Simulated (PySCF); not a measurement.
# Timings for C3H7N2PSi: ωB97X-D and PBE0

C3H7N2PSi (SMILES Cc1nn([SiH3])cp1) has 14 atoms, and is taken here as neutral and with spin multiplicity 1. An NMR calculation at the PBE0/pcSseg-1 level (168 basis functions) needed 24 s in PySCF, on 1 thread of an Arm Neoverse V1.

Neighbour distances include: C–P 1.71 to 1.78 Å, Si–N 1.76 Å, N–N 1.33 Å, C–N 1.30 to 1.35 Å. NMR calculations with field gradients, computed with PySCF 2.14.0 (with in-house routines). Settings: pcSseg-1 (168 functions); density fitting. Each run used 1 thread of an Arm Neoverse V1.
- PBE0: 24 s; mean C shielding 59.9 ppm, mean H shielding 26.96 ppm, HOMO–LUMO gap 6.21 eV
- ωB97X-D: 26 s; mean C shielding 57.8 ppm, mean H shielding 27.13 ppm, HOMO–LUMO gap 9.70 eV

No cost ratio is given, since the runs differ in settings.

Times are wall-clock times, each measured once on a host shared with other jobs, which makes it rough. The results hold for the settings shown, and need not be converged.
